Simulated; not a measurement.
The cost of calculations on C6H9BS

C6H9BS (SMILES BC1C=CC=C(S)C1) has 17 atoms, and is taken here as neutral and with spin multiplicity 1. A run at the CCSD(T)/def2-SVP level (161 basis functions) finished in 99 s, on 2 threads of an Arm Neoverse V2. Every run below took under five minutes.

Neighbour distances include: C–S 1.77 Å, C–C 1.36 to 1.54 Å, B–C 1.54 Å, S–H 1.36 Å. Single points, computed with an electronic-structure code. Each run used 2 threads of an Arm Neoverse V2.

Method   Basis                       Energy (hartree)  Correlation energy (hartree)  Wall time  Notes
MP2      def2-TZVPP (385 functions)  −655.94967        −1.25129                      28 s       12 frozen orbitals
CCSD(T)  def2-SVP (161 functions)    −655.42468        −1.14069                      99 s       12 frozen orbitals

No cost ratio is given, since the runs differ in settings.

Another geometry was used too. Neighbour distances include: C–S 1.77 Å, C–C 1.33 to 1.54 Å, B–C 1.57 Å, S–H 1.33 Å. Single point, run with an electronic-structure code. Settings: def2-SVP (161 functions); no search from other starts. r²SCAN-D4 took 5.1 s on 2 threads of an Arm Neoverse V2. Result: energy −656.53465 hartree, HOMO–LUMO gap 2.75 eV.

The CCSD(T)/def2-SVP run was launched with:
    dft run input.yaml --threads 2 --pin off --max-ram 5220MiB --events-out events.jsonl --progress --plain --runs-dir runs

Times are wall-clock times, each measured once on a shared host, where other jobs can slow it. The times of the program are those of a development build of December 2026. Unless noted, its times include a search for a lower state from other starts. Results belong to these settings; their convergence is not shown here.
